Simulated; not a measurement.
# The cost of calculations on Mo4N4

Mo4N4 has 8 atoms, and is taken here as neutral and with spin multiplicity 5, which need not be its ground state. A run at the MP2/def2-TZVP level (284 basis functions) needed 81 s, on 4 threads of an Arm Neoverse V1, building on an earlier run. Every run below took under five minutes.

Neighbour distances: Mo–Mo 2.51 to 2.93 Å, Mo–N 1.83 to 1.91 Å. Single points, run with an electronic-structure code. Settings: def2-TZVP (284 functions); unrestricted; no search from other starts; core potential; started from an earlier run. Each run used 4 threads of an Arm Neoverse V1.
- LDA: 7.5 s; energy −489.89957 hartree
- PBE-D4: 16 s; energy −491.96901 hartree
- r²SCAN-D4: 46 s; energy −492.06646 hartree
- PBE0-D4: 52 s; energy −491.68897 hartree
- MP2 (4 frozen orbitals): 81 s; energy −490.44833 hartree, correlation energy −2.62886 hartree

No ratio to PBE-D4 is drawn for r²SCAN-D4, PBE0-D4 or MP2, because of a start from an earlier run. ⟨S²⟩ of the unrestricted determinant reaches 8.95, against 6.00 for a pure spin state.

The MP2 run was launched with `dft run in.yaml --threads 4 --pin off --events-out ev --progress --plain --max-ram 4787MiB`.

Each time is the wall time of a single run on a shared host, where other jobs can slow it. The times of the program are those of a development build of December 2026. The results hold for the settings shown, and need not be converged.
